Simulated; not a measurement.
# Li4Cl4 at 8 levels of theory: results, times and hardware

Li4Cl4 has 8 atoms, and is taken here with a charge of −1 and with spin multiplicity 2. A run at the CCSD(T)/def2-SVPD level (156 basis functions) finished in 2.4 min, on 4 threads of an Arm Neoverse V2, building on an earlier run. Every run below took under five minutes.

Neighbour distances: Li–Cl 2.23 to 2.44 Å, Li–Li 2.68 to 3.09 Å. Single points, computed with an electronic-structure code. Settings: unrestricted; no search from other starts; started from an earlier run. Each one ran with 4 threads of an Arm Neoverse V2.

| Method | Basis | Energy (hartree) | Correlation energy (hartree) | Wall time | Notes |
| --- | --- | --- | --- | --- | --- |
| BLYP-D4 | def2-TZVPD (252 functions) | −1871.43825 | – | 8.0 s |  |
| PBE-D4 | def2-TZVPD (252 functions) | −1870.60574 | – | 8.0 s | also forces |
| r²SCAN-D4 | def2-TZVPD (252 functions) | −1871.31659 | – | 16 s |  |
| CAM-B3LYP-D4 | def2-TZVPD (252 functions) | −1871.47531 | – | 14 s |  |
| HSE06-D4 | def2-TZVPD (252 functions) | −1870.73923 | – | 14 s |  |
| PBE0-D4 | def2-TZVPD (252 functions) | −1870.77458 | – | 13 s |  |
| MP2 | def2-TZVPD (252 functions) | −1869.30428 | −0.93848 | 8.0 s | 20 frozen orbitals |
| CCSD(T) | def2-SVPD (156 functions) | −1868.48505 | −0.71768 | 2.4 min | 20 frozen orbitals |

No ratio to PBE-D4/def2-TZVPD is drawn for the higher levels, since the runs differ in settings. The highest filled level lies above zero in at least one run, where the extra charge is then held only by the finite basis.

The CCSD(T)/def2-SVPD run was launched with `dft run in.yaml --threads 4 --pin off --events-out ev --progress --plain --max-ram 4787MiB`.

Each time is the wall time of a single run on a shared host, where other jobs can slow it. The program was a development build of December 2026, and later builds may differ in speed. Results belong to these settings; their convergence is not shown here.
